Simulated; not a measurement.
# How long does PBE0 take for C5H8CuP?

C5H8CuP has 15 atoms, and is taken here as neutral and with spin multiplicity 3, which need not be its ground state. A run at the PBE0-D4/def2-TZVP level (285 basis functions) finished in 10 s, on one NVIDIA H100 GPU and 2 threads of an AMD EPYC 7R13 (Zen 3). Every run below took under a minute.

Neighbour distances include: Cu–P 2.11 Å, Cu–C 2.19 Å, C–C 1.43 Å, P–H 1.43 Å. Single points, computed with an electronic-structure code. Settings: def2-TZVP (285 functions); unrestricted; no search from other starts. Hardware for each run: one NVIDIA H100 GPU and 2 threads of an AMD EPYC 7R13 (Zen 3).

| Method | Energy (hartree) | Wall time | Notes |
| --- | --- | --- | --- |
| PBE-D4 | −2176.50705 | 10 s | started from an earlier run |
| r²SCAN-D4 | −2177.00932 | 14 s | started from an earlier run |
| PBE0-D4 | −2176.54604 | 10 s |  |

No ratio to PBE-D4 is drawn for r²SCAN-D4 or PBE0-D4, because of different settings or a start from an earlier run.

The PBE0-D4 run was launched with `dft run in.yaml --threads 2 --pin off --events-out ev --progress --plain --max-ram 32768MiB --backend cuda --devices 0, --max-vram 18GiB`.

Times are wall-clock times, each measured once on a host shared with other jobs, which makes it rough. Other jobs may have used the GPU too. The times of the program are those of a development build of December 2026. Results belong to these settings; their convergence is not shown here.
